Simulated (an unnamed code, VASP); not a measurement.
# In4Al4Sb8 at 2 levels of theory: results, times and hardware

The system is an interface cell of composition In4Al4Sb8. A run at the HSE06 level (16 atoms, 4×4×1 k mesh) needed 29 s in the unnamed code, on one NVIDIA H100 GPU and 4 threads of an AMD EPYC 7R13 (Zen 3).

Cell: 16 atoms, edges of 4.610, 4.610 and 24.512 Å, angles of 90°. Single point with forces, populations and analysis of states, computed with the unnamed code. Settings: plane waves to 420 eV with PAW; a 4×4×1 k mesh; no spin polarisation. HSE06 took 29 s on one NVIDIA H100 GPU and 4 threads of an AMD EPYC 7R13 (Zen 3). Result: gap 0.88 eV, largest force 0.021 eV/Å.

Another structure of this composition: 16 atoms, edges of 4.402, 6.225 and 18.509 Å, angles of 90°. Single point with forces and stress, computed with VASP 6.6.1. Settings: plane waves to 400 eV with PAW (Al, In_d, Sb); a 6×4×2 k mesh; no spin polarisation. PBE result: gap 0.16 eV, largest force 0.019 eV/Å.

The HSE06 run was launched with `dft run in.yaml --threads 4 --pin off --max-ram 42750MiB --runs-dir r --events-out ev --progress --plain --backend cuda --devices 0, --max-vram 37GiB`.

Each time is the wall time of a single run on a shared host, where other jobs can slow it. Other jobs may have used the GPU too. The times of the unnamed code are those of a development build of December 2026. Gaps lie between the cell's highest filled and lowest empty level on the k mesh. Results belong to these settings; their convergence is not shown here.
